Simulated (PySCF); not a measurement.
# C5H9NSi at 2 levels of theory: results, times and hardware

C5H9NSi (SMILES N#CCC1CC[SiH2]1) has 16 atoms, and is taken here as neutral and with spin multiplicity 1. An NMR calculation at the B3LYP/pcSseg-1 level (171 basis functions) finished in 39 s in PySCF, on 1 thread of an Arm Neoverse N1. Every run below took under a minute.

Neighbour distances include: Si–C 1.90 to 1.91 Å, C–N 1.16 Å, C–C 1.46 to 1.55 Å, Si–H 1.49 to 1.50 Å. NMR calculations, run with PySCF 2.14.0 (with in-house routines). Settings: pcSseg-1 (171 functions); density fitting. Hardware for each run: 1 thread of an Arm Neoverse N1.

| Method | Mean C shielding (ppm) | Mean H shielding (ppm) | HOMO–LUMO gap (eV) | Wall time | Notes |
| --- | --- | --- | --- | --- | --- |
| B3LYP | 137.0 | 28.98 | 7.96 | 39 s |  |
| PBE0 | 142.0 | 28.68 | 8.24 | 40 s | continuum solvent, dimethylsulfoxide |

No ratio is drawn from the two times, since the runs differ in settings.

Each time is the wall time of a single run on a shared host, where other jobs can slow it. The results hold for the settings shown, and need not be converged.
